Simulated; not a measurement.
# The cost of calculations on WH2O2ClF3

WH2O2ClF3 (SMILES [OH][W]([OH])([F])([F])([F])[Cl]) has 9 atoms, and is taken here as neutral and with spin multiplicity 1. A run at the CCSD(T)/def2-TZVPP level (281 basis functions) finished in 22 s, on one NVIDIA H100 GPU and 2 threads of an AMD EPYC 7R13 (Zen 3).

Neighbour distances: W–Cl 2.31 Å, W–F 1.86 Å, W–O 1.84 Å, O–H 0.96 Å. Single points, run with an electronic-structure code. Settings: core potential. Hardware for each run: one NVIDIA H100 GPU and 2 threads of an AMD EPYC 7R13 (Zen 3).

| Method | Basis | Energy (hartree) | Correlation energy (hartree) | HOMO–LUMO gap (eV) | Dipole (D) | Wall time | Notes |
| --- | --- | --- | --- | --- | --- | --- | --- |
| PBE-D4 | def2-TZVPP (281 functions) | −978.42184 | – | 3.65 | 3.01 | 9.0 s | also forces |
| r²SCAN-D4 | def2-TZVPP (281 functions) | −978.81564 | – | 3.99 | 3.09 | 7.5 s | also forces |
| PBE0-D4 | def2-TZVPP (281 functions) | −978.37106 | – | 5.72 | – | 8.0 s |  |
| ωB97M-V | def2-TZVPP (281 functions) | −978.74019 | – | 10.08 | 3.16 | 9.0 s | also forces |
| ωB97X-V | def2-TZVPP (281 functions) | −978.70920 | – | 10.23 | – | 8.5 s |  |
| B2PLYP | def2-TZVPP (281 functions) | −978.47850 | – | – | – | 12 s | 10 frozen orbitals |
| MP2 | def2-QZVPP (496 functions) | −977.69550 | −2.12635 | – | – | 9.6 s | 10 frozen orbitals |
| CCSD(T) | def2-TZVPP (281 functions) | −977.52467 | −1.99058 | – | – | 22 s | 10 frozen orbitals |

No ratio to PBE-D4/def2-TZVPP is drawn for the higher levels, because of different settings or a GPU on a shared host. A busy host probably lengthened the runs of PBE-D4/def2-TZVPP, PBE0-D4/def2-TZVPP and B2PLYP/def2-TZVPP.

Another geometry was used too. Neighbour distances: W–Cl 2.27 Å, W–F 1.86 to 1.90 Å, W–O 1.85 Å, O–H 0.96 Å. Single points, computed with an electronic-structure code. Settings: def2-TZVPP (281 functions); core potential. Each one ran with 4 threads of an Arm Neoverse V2.

| Method | Energy (hartree) | Correlation energy (hartree) | HOMO–LUMO gap (eV) | Wall time | Notes |
| --- | --- | --- | --- | --- | --- |
| BLYP-D4 | −978.96022 | – | 3.82 | 3.9 s |  |
| RPA@PBE | −978.25197 | −2.86121 | – | 15 s | 10 frozen orbitals |

At the same numerical settings on the same kind of machine, RPA@PBE took about 3.9 times as long as BLYP-D4.

The CCSD(T)/def2-TZVPP run was launched with `dft run in.yaml --threads 2 --pin off --events-out ev --progress --plain --max-ram 32768MiB --backend cuda --devices 0, --max-vram 18GiB`.

Each time is the wall time of a single run on a shared host, where other jobs can slow it. Other jobs may have used the GPU too. The program was a development build of December 2026, and later builds may differ in speed. Unless noted, its times include a search for a lower state from other starts. Results belong to these settings; their convergence is not shown here.
